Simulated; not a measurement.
CO2 at 2 levels of theory: results, times and hardware

The system is a crystal of composition CO2. A relaxation of the atoms at the r²SCAN level (12 atoms, 6×4×5 k mesh) took 91 s, on 1 thread of an Arm Neoverse V2.

Starting cell: 12 atoms, space group Pbcn, edges of 4.785, 6.316 and 5.679 Å, angles of 90°, 14.30 Å³ per atom. Relaxations of the atoms, run with an electronic-structure code. Further output: populations and field gradients. Settings: a 6×4×5 k mesh; no spin polarisation. Each run used 1 thread of an Arm Neoverse V2.

Method  Basis        Gap (eV)  Wall time
PBE     PAW, 420 eV  6.66      37 s
r²SCAN  PAW, 500 eV  7.36      91 s

No cost ratio is given, since the runs differ in settings.

The r²SCAN run was launched with:
    dft run input.yaml --threads 1 --pin off --max-ram 3072MiB --backend cpu --events-out ev --progress --plain --runs-dir out

Times are wall-clock times, each measured once on a shared host, where other jobs can slow it. The program was a development build of December 2026, and later builds may differ in speed. Gaps are read on the k mesh, which can miss the band edges. Results belong to these settings; their convergence is not shown here.
